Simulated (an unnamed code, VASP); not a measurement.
What PBE and HSE06 cost for Al16GeN15

The system is a supercell of composition Al16GeN15 with a charge of −1 per cell. A run at the HSE06 level (32 atoms, 1×1×1 shifted k mesh) finished in 14 s in the unnamed code, on 8 threads of an Arm Neoverse V1, building on an earlier run.

Cell: 32 atoms, edges of 6.260, 6.260 and 10.035 Å, angles of 90°, 90° and 120°, 10.64 Å³ per atom. Single points with forces, computed with the unnamed code. Settings: a 1×1×1 shifted k mesh; no spin polarisation. Each run used 8 threads of an Arm Neoverse V1.

Method  Basis                         Gap (eV)  Largest force (eV/Å)  Wall time  Notes
PBE     PAW (an earlier set), 550 eV  2.58      0.030                 2.7 s
r²SCAN  PAW (an earlier set), 500 eV  3.04      0.198                 3.5 s
HSE06   PAW (an earlier set), 420 eV  3.71      0.117                 14 s       started from an earlier run; also populations and analysis of states

No ratio to PBE is drawn for r²SCAN or HSE06, since the runs differ in settings.

The cell is the same as above. Single points with forces and stress, computed with VASP 6.6.1. Settings: plane waves to 520 eV with PAW (Al, Ge_d, N); a 1×1×1 shifted k mesh; no spin polarisation. Hardware for each run: 1 MPI rank on an Intel Xeon Platinum 8488C (Sapphire Rapids).

Method  Largest force (eV/Å)  Notes
PBE     0.303
r²SCAN  0.402                 also fields on a grid
HSE06   0.107                 PRECFOCK = Fast; symmetry off

The HSE06 (unnamed code) run was launched with:
    dft run input.yaml --threads 8 --pin off --max-ram 18841MiB --backend cpu --events-out ev --progress --plain --runs-dir out

Each time is the wall time of a single run on a host shared with other jobs, which makes it rough. The times of the unnamed code are those of a development build of December 2026. Gaps lie between the cell's highest filled and lowest empty level on the k mesh. The 1×1×1 mesh is coarse, and a denser one would cost more. Results belong to these settings; their convergence is not shown here.
